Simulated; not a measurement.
# AlHOF2: results and run times by method

AlHOF2 has 5 atoms, and is taken here with a charge of +1 and with spin multiplicity 2. A run at the CCSD(T)/def2-QZVPP level (271 basis functions) needed 13 s, on one NVIDIA H100 GPU and 2 threads of an AMD EPYC 7R13 (Zen 3). Every run below took under a minute.

Neighbour distances: Al–F 1.63 to 1.64 Å, Al–O 1.67 Å, O–H 0.96 Å. Single points, computed with an electronic-structure code. Settings: unrestricted.

| Method | Basis | Energy (hartree) | Correlation energy (hartree) | Wall time | Hardware | Notes |
| --- | --- | --- | --- | --- | --- | --- |
| PBE-D4 | def2-TZVPP (149 functions) | −517.43058 | – | 12 s | 2 threads, AMD EPYC 7R13 (Zen 3) |  |
| r²SCAN-D4 | def2-TZVPP (149 functions) | −517.68722 | – | 19 s | 2 threads, AMD EPYC 7R13 (Zen 3) |  |
| B3LYP-D4 | def2-TZVPP (149 functions) | −517.84481 | – | 16 s | 2 threads, AMD EPYC 7R13 (Zen 3) |  |
| PBE0-D4 | def2-TZVPP (149 functions) | −517.43271 | – | 13 s | 2 threads, AMD EPYC 7R13 (Zen 3) |  |
| ωB97M-V | def2-TZVPP (149 functions) | −517.73402 | – | 22 s | 2 threads, AMD EPYC 7R13 (Zen 3) |  |
| B2PLYP | def2-TZVPP (149 functions) | −517.55508 | – | 7.0 s | 2 threads, AMD EPYC 7R13 (Zen 3) | 8 frozen orbitals |
| CCSD(T) | def2-TZVPP (149 functions) | −516.96276 | −0.78381 | 4.2 s | 1 × NVIDIA H100 + 2 threads, AMD EPYC 7R13 (Zen 3) | 8 frozen orbitals |
| CCSD(T) | def2-QZVPP (271 functions) | −517.05346 | −0.85300 | 13 s | 1 × NVIDIA H100 + 2 threads, AMD EPYC 7R13 (Zen 3) | 8 frozen orbitals |

No ratio to PBE-D4/def2-TZVPP is drawn for the higher levels, because of different hardware or settings or searches for a lower state.

The CCSD(T)/def2-QZVPP run was launched with `dft run in.yaml --threads 2 --pin off --events-out ev --progress --plain --max-ram 22528MiB --backend cuda --devices 0, --max-vram 18GiB`.

Times are wall-clock times, each measured once on a shared host, where other jobs can slow it. Other jobs may have used the GPU too. The program was a development build of December 2026, and later builds may differ in speed. Unless noted, its times include a search for a lower state from other starts. Results belong to these settings; their convergence is not shown here.
